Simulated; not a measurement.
# C3H7CdCl at 2 levels of theory: results, times and hardware

C3H7CdCl (SMILES C[CH](C)[Cd][Cl]) has 12 atoms, and is taken here as neutral and with spin multiplicity 3, which need not be its ground state. A run at the PBE0/def2-TZVPD level (260 basis functions) took 44 s, on 2 threads of an Arm Neoverse V1. Every run below took under a minute.

Neighbour distances: Cd–Cl 2.31 Å, Cd–C 2.13 Å, C–C 1.52 Å, C–H 1.10 to 1.11 Å. Single point, run with an electronic-structure code. Settings: def2-TZVPD (260 functions); unrestricted; core potential. PBE0 took 44 s on 2 threads of an Arm Neoverse V1. Result: energy −746.12876 hartree.

Another geometry was used too. Neighbour distances: Cd–Cl 2.36 Å, Cd–C 2.20 Å, C–C 1.52 Å, C–H 1.09 to 1.10 Å. Single point, computed with an electronic-structure code. Settings: def2-SVP (126 functions); unrestricted; no search from other starts; core potential. r²SCAN-D4 took 6.6 s on 2 threads of an Arm Neoverse V1. Result: energy −746.11867 hartree.

The PBE0/def2-TZVPD run was launched with `dft run input.yaml --threads 2 --pin off --max-ram 6090MiB --events-out events.jsonl --progress --plain --runs-dir runs`.

Times are wall-clock times, each measured once on a shared host, where other jobs can slow it. The times of the program are those of a development build of December 2026. Unless noted, its times include a search for a lower state from other starts. The results hold for the settings shown, and need not be converged.
